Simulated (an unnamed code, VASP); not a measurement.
# How long does r²SCAN take for PtAu2O3?

The system is a crystal of composition PtAu2O3. A relaxation of cell and atoms at the r²SCAN+rVV10 level (6 atoms, 12×12×4 k mesh) finished in 1.8 min in the unnamed code, on 2 threads of an AMD EPYC 7R13 (Zen 3).

Starting cell: 6 atoms, space group P3m1, edges of 3.423, 3.423 and 8.317 Å, angles of 90°, 90° and 120°, 14.06 Å³ per atom. Relaxation of cell and atoms, computed with the unnamed code. Settings: plane waves to 500 eV with PAW; a 12×12×4 k mesh; no spin polarisation. r²SCAN+rVV10 took 1.8 min on 2 threads of an AMD EPYC 7R13 (Zen 3). Result: relaxed volume 14.20 Å³/atom, no gap.

The cell is the same as at the start above. Single point with forces, stress and fields on a grid, run with VASP 6.6.1. Settings: plane waves to 600 eV with PAW (Au, O, Pt); a 9×9×4 k mesh; no spin polarisation; PBEsol, with 1 MPI rank on an Intel Xeon. Result: no gap, pressure 0.1 GPa, largest force 0.102 eV/Å.

The r²SCAN+rVV10 run was launched with `dft run input.yaml --threads 2 --pin off --max-ram 29491MiB --backend cpu --events-out ev --progress --plain --runs-dir out`.

Each time is the wall time of a single run on a shared host, where other jobs can slow it. The times of the unnamed code are those of a development build of December 2026. Results belong to these settings; their convergence is not shown here.
